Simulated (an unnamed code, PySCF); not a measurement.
# Timings for C5H4O2S: KT3, MP2 and more

C5H4O2S (SMILES O=C(O)c1ccsc1) has 12 atoms, and is taken here as neutral and with spin multiplicity 1.

Neighbour distances include: C–S 1.69 to 1.71 Å, C–O 1.20 to 1.35 Å, C–C 1.36 to 1.47 Å, O–H 0.97 Å. NMR calculations, computed with PySCF 2.14.0 (with in-house routines). Settings: pcSseg-2 (351 functions); density fitting. Each run used 1 thread of an AMD EPYC 9R45 (Zen 5).

| Method | Mean C shielding (ppm) | Mean H shielding (ppm) | HOMO–LUMO gap (eV) | Wall time | Notes |
| --- | --- | --- | --- | --- | --- |
| KT3 | 48.9 | 24.45 | 4.15 | 48 s |  |
| B97-2 | 41.4 | 24.25 | 5.73 | 30 s |  |
| PBE0 | 39.2 | 24.08 | 6.03 | 34 s | also field gradients |
| ωB97X-D | 37.3 | 24.15 | 9.55 | 42 s |  |

At the same numerical settings on the same kind of machine, ωB97X-D took about 0.87 times as long as KT3. A ratio under one can come from fewer iterations or a quieter host. No ratio to KT3 is drawn for PBE0, since the runs differ in settings.

Another geometry was used too. Neighbour distances include: C–S 1.71 to 1.73 Å, C–O 1.21 to 1.35 Å, C–C 1.37 to 1.47 Å, O–H 0.97 Å. Single points, computed with the unnamed code. Each run used 4 threads of an AMD EPYC 9R45 (Zen 5).

| Method | Basis | Energy (hartree) | Correlation energy (hartree) | Notes |
| --- | --- | --- | --- | --- |
| MP2 | def2-TZVPP (315 functions) | −740.49997 | −1.42002 | 12 frozen orbitals |
| CCSD(T) | def2-SVP (136 functions) | −739.76550 | −1.22257 | 12 frozen orbitals |

Another geometry was used too. Neighbour distances include: C–S 1.71 to 1.72 Å, C–O 1.21 to 1.35 Å, C–C 1.35 to 1.47 Å, O–H 0.97 Å. Single point, run with the unnamed code. Settings: def2-SVP (136 functions); no search from other starts; r²SCAN-D4 on 4 threads of an AMD EPYC 9R45 (Zen 5). Result: energy −741.00649 hartree.

The MP2/def2-TZVPP run was launched with `dft run input.yaml --threads 4 --pin off --max-ram 7830MiB --events-out events.jsonl --progress --plain --runs-dir runs`.

Each time is the wall time of a single run on a shared host, where other jobs can slow it. The unnamed code was a development build of December 2026. The results hold for the settings shown, and need not be converged.
